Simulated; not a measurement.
How long does CCSD(T) take for C5H8OSi?

C5H8OSi (SMILES C#C[SiH](C)CC=O) has 15 atoms, and is taken here as neutral and with spin multiplicity 1. A run at the CCSD(T)/def2-SVP level (142 basis functions) took 96 s, on 2 threads of an Intel Xeon at 2.5 GHz (Skylake/Cascade Lake).

Neighbour distances include: Si–C 1.84 to 1.92 Å, C–O 1.22 Å, C–C 1.23 to 1.50 Å, Si–H 1.50 Å. Single points, computed with an electronic-structure code. Each one ran with 2 threads of an Intel Xeon at 2.5 GHz (Skylake/Cascade Lake).

Method   Basis                       Energy (hartree)  Correlation energy (hartree)  Wall time  Notes
MP2      def2-TZVPP (340 functions)  −559.02348        −1.15819                      56 s       11 frozen orbitals
CCSD(T)  def2-SVP (142 functions)    −558.49195        −1.03939                      96 s       11 frozen orbitals

No cost ratio is given, since the runs differ in settings.

Another geometry was used too. Neighbour distances include: Si–C 1.85 to 1.93 Å, C–O 1.20 Å, C–C 1.20 to 1.47 Å, Si–H 1.47 Å. Single point, run with an electronic-structure code. Settings: def2-SVP (142 functions); no search from other starts. r²SCAN-D4 took 10 s on 2 threads of an Intel Xeon at 2.5 GHz (Skylake/Cascade Lake). Result: energy −559.53084 hartree, HOMO–LUMO gap 4.39 eV.

The CCSD(T)/def2-SVP run was launched with:
    dft run input.yaml --threads 2 --pin off --max-ram 5220MiB --events-out events.jsonl --progress --plain --runs-dir runs

Each time is the wall time of a single run on a shared host, where other jobs can slow it. The program was a development build of December 2026, and later builds may differ in speed. Unless noted, its times include a search for a lower state from other starts. Results belong to these settings; their convergence is not shown here.
